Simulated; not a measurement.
# The cost of calculations on CH9AlSi2

CH9AlSi2 has 13 atoms, and is taken here as neutral and with spin multiplicity 1. A run at the CCSD(T)/def2-TZVPP level (283 basis functions) finished in 84 s, on 4 threads of an Intel Xeon Platinum 8259CL (Cascade Lake). Every run below took under five minutes.

Neighbour distances include: Al–Si 2.66 Å, Si–C 1.85 Å, Al–C 1.98 Å, Si–H 1.48 to 1.54 Å. Single points, computed with an electronic-structure code. Each one ran with 4 threads of an Intel Xeon Platinum 8259CL (Cascade Lake).

| Method | Basis | Energy (hartree) | Correlation energy (hartree) | HOMO–LUMO gap (eV) | Dipole (D) | Wall time | Notes |
| --- | --- | --- | --- | --- | --- | --- | --- |
| LDA | def2-TZVPP (283 functions) | −861.13834 | – | 4.87 | – | 1.6 s |  |
| BLYP-D4 | def2-TZVPP (283 functions) | −864.93738 | – | 5.04 | – | 2.7 s |  |
| B97M-V | def2-TZVPP (283 functions) | −864.76599 | – | 5.59 | – | 8.5 s |  |
| r²SCAN-D4 | def2-TZVPP (283 functions) | −864.85491 | – | 5.64 | 1.32 | 5.5 s | also forces |
| CAM-B3LYP-D4 | def2-TZVPP (283 functions) | −864.95902 | – | 9.22 | – | 4.6 s |  |
| HSE06-D4 | def2-TZVPP (283 functions) | −864.53041 | – | 6.21 | – | 4.1 s |  |
| PBE0-D4 | def2-TZVPP (283 functions) | −864.55393 | – | 6.98 | – | 3.7 s |  |
| PBE-QIDH | def2-TZVPP (283 functions) | −864.28359 | – | – | – | 6.5 s | 16 frozen orbitals |
| MP2 | def2-QZVPP (537 functions) | −863.51094 | −0.55835 | – | – | 28 s | 16 frozen orbitals |
| RPA@PBE | def2-TZVPP (283 functions) | −863.87544 | −1.01096 | – | – | 5.5 s | 16 frozen orbitals |
| CCSD(T) | def2-TZVPP (283 functions) | −863.53656 | −0.61141 | – | – | 84 s | 16 frozen orbitals |

On like hardware and at like settings, PBE-QIDH/def2-TZVPP took about 3.9 times as long as LDA/def2-TZVPP, RPA@PBE/def2-TZVPP about 3.3 times and CCSD(T)/def2-TZVPP about 51 times. No ratio to LDA/def2-TZVPP is drawn for r²SCAN-D4/def2-TZVPP or MP2/def2-QZVPP, since the runs differ in settings.

The CCSD(T)/def2-TZVPP run was launched with `dft run in.yaml --threads 4 --pin off --events-out ev --progress --plain --max-ram 10444MiB`.

Times are wall-clock times, each measured once on a shared host, where other jobs can slow it. The times of the program are those of a development build of December 2026. Unless noted, its times include a search for a lower state from other starts. Results belong to these settings; their convergence is not shown here.
